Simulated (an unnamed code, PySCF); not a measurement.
# K2N2H4 at 13 levels of theory: results, times and hardware

K2N2H4 has 8 atoms, and is taken here as neutral and with spin multiplicity 1. A run at the CCSD(T)/def2-TZVPP level (184 basis functions) took 63 s in the unnamed code, on 4 threads of an Intel Xeon at 2.5 GHz, building on an earlier run.

Neighbour distances: K–K 3.58 Å, K–N 2.65 Å, N–H 1.03 Å. Single points, computed with the unnamed code. Settings: no search from other starts. Each one ran with 4 threads of an Intel Xeon at 2.5 GHz.

| Method | Basis | Energy (hartree) | Correlation energy (hartree) | HOMO–LUMO gap (eV) | Dipole (D) | Wall time | Notes |
| --- | --- | --- | --- | --- | --- | --- | --- |
| PBE-D4 | def2-TZVP (152 functions) | −1311.27583 | – | 1.92 | 0.03 | 3.9 s | started from an earlier run; also forces |
| B97M-V | def2-TZVP (152 functions) | −1311.51502 | – | 2.17 | – | 11 s | started from an earlier run |
| r²SCAN-D4 | def2-TZVP (152 functions) | −1311.70779 | – | 2.59 | – | 5.5 s | started from an earlier run |
| HF | 6-31G (80 functions) | −1309.43869 | – | 7.53 | – | 1.7 s |  |
| PBE0-D4 | def2-TZVP (152 functions) | −1311.37166 | – | 3.61 | – | 4.0 s | started from an earlier run |
| r²SCANh-D4 | def2-TZVP (152 functions) | −1311.70095 | – | 3.18 | – | 6.5 s | started from an earlier run |
| ωB97M-V | def2-TZVP (152 functions) | −1311.74473 | – | 6.42 | – | 14 s | started from an earlier run |
| B2PLYP | def2-TZVP (152 functions) | −1311.45346 | – | – | – | 8.0 s | 12 frozen orbitals; started from an earlier run |
| MP2 | def2-TZVP (152 functions) | −1310.39170 | −0.79581 | – | – | 3.6 s | 12 frozen orbitals; started from an earlier run |
| RPA@PBE | def2-TZVP (152 functions) | −1310.79858 | −1.23606 | – | – | 6.0 s | 12 frozen orbitals; started from an earlier run |
| CCSD(T) | def2-TZVPP (184 functions) | −1310.46838 | −0.86906 | – | – | 63 s | 12 frozen orbitals; started from an earlier run |

No ratio to PBE-D4/def2-TZVP is drawn for the higher levels, since the runs differ in settings.

Another geometry was used too. Neighbour distances: K–K 3.73 Å, K–N 2.58 to 2.91 Å, N–H 1.02 Å. Single points with forces, run with PySCF 2.14.0. Hardware for each run: 1 thread of an Intel Xeon Platinum 8259CL (Cascade Lake).

| Method | Basis | Energy (hartree) | Correlation energy (hartree) | HOMO–LUMO gap (eV) | Dipole (D) | Notes |
| --- | --- | --- | --- | --- | --- | --- |
| r²SCAN | STO-3G (40 functions) | −1297.90774 | – | 2.43 | 0.03 |  |
| HF | def2-SVP (96 functions) | −1309.30567 | – | 7.47 | 0.07 |  |
| PBE0 | def2-SVP (96 functions) | −1311.06987 | – | 3.32 | 0.06 |  |
| MP2 | def2-SVPD (126 functions) | −1309.84693 | −0.52443 | – | – | 12 frozen orbitals |

The CCSD(T)/def2-TZVPP run was launched with `dft run in.yaml --threads 4 --pin off --events-out ev --progress --plain --max-ram 3916MiB`.

Times are wall-clock times, each measured once on a host shared with other jobs, which makes it rough. The unnamed code was a development build of December 2026, and later builds may differ in speed. Results belong to these settings; their convergence is not shown here.
